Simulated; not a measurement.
# Si2N2H7Cl: results and run times by method

Si2N2H7Cl (SMILES N[SiH2][SiH](N)Cl) has 12 atoms, and is taken here as neutral and with spin multiplicity 1. A run at the CCSD(T)/def2-TZVPP level (286 basis functions) took 3.2 min, on 4 threads of an Arm Neoverse V2. Every run below took under five minutes.

Neighbour distances include: Si–Cl 2.10 Å, Si–Si 2.34 Å, Si–N 1.70 to 1.73 Å, Si–H 1.48 to 1.50 Å. Single points, computed with an electronic-structure code. Each run used 4 threads of an Arm Neoverse V2.

| Method | Basis | Energy (hartree) | Correlation energy (hartree) | HOMO–LUMO gap (eV) | Dipole (D) | Wall time | Notes |
| --- | --- | --- | --- | --- | --- | --- | --- |
| LDA | def2-TZVPP (286 functions) | −1148.35395 | – | 4.73 | – | 1.4 s |  |
| revPBE-D4 | def2-TZVPP (286 functions) | −1152.88150 | – | 4.89 | – | 2.1 s |  |
| B97M-V | def2-TZVPP (286 functions) | −1152.81245 | – | 5.36 | – | 11 s |  |
| r²SCAN-D4 | def2-TZVPP (286 functions) | −1152.95569 | – | 5.46 | 1.87 | 5.5 s | also forces |
| HSE06-D4 | def2-TZVPP (286 functions) | −1152.55512 | – | 6.22 | – | 4.0 s |  |
| LC-ωPBE | def2-TZVPP (286 functions) | −1152.72766 | – | 11.83 | – | 3.0 s |  |
| PBE0-D4 | def2-TZVPP (286 functions) | −1152.58264 | – | 6.99 | – | 3.7 s |  |
| B2PLYP | def2-TZVPP (286 functions) | −1152.63694 | – | – | – | 6.5 s | 17 frozen orbitals |
| MP2 | def2-QZVPP (534 functions) | −1151.51374 | −0.93440 | – | – | 24 s | 17 frozen orbitals |
| RPA@PBE | def2-TZVPP (286 functions) | −1151.93754 | −1.46046 | – | – | 5.5 s | 17 frozen orbitals |
| CCSD(T) | def2-TZVPP (286 functions) | −1151.50197 | −0.95934 | – | – | 3.2 min | 17 frozen orbitals |

On like hardware and at like settings, B2PLYP/def2-TZVPP took about 4.7 times as long as LDA/def2-TZVPP, RPA@PBE/def2-TZVPP about 3.9 times and CCSD(T)/def2-TZVPP about 140 times. No ratio to LDA/def2-TZVPP is drawn for r²SCAN-D4/def2-TZVPP or MP2/def2-QZVPP, since the runs differ in settings.

The CCSD(T)/def2-TZVPP run was launched with `dft run in.yaml --threads 4 --pin off --events-out ev --progress --plain --max-ram 10444MiB`.

Each time is the wall time of a single run on a shared host, where other jobs can slow it. The times of the program are those of a development build of December 2026. Unless noted, its times include a search for a lower state from other starts. Results belong to these settings; their convergence is not shown here.
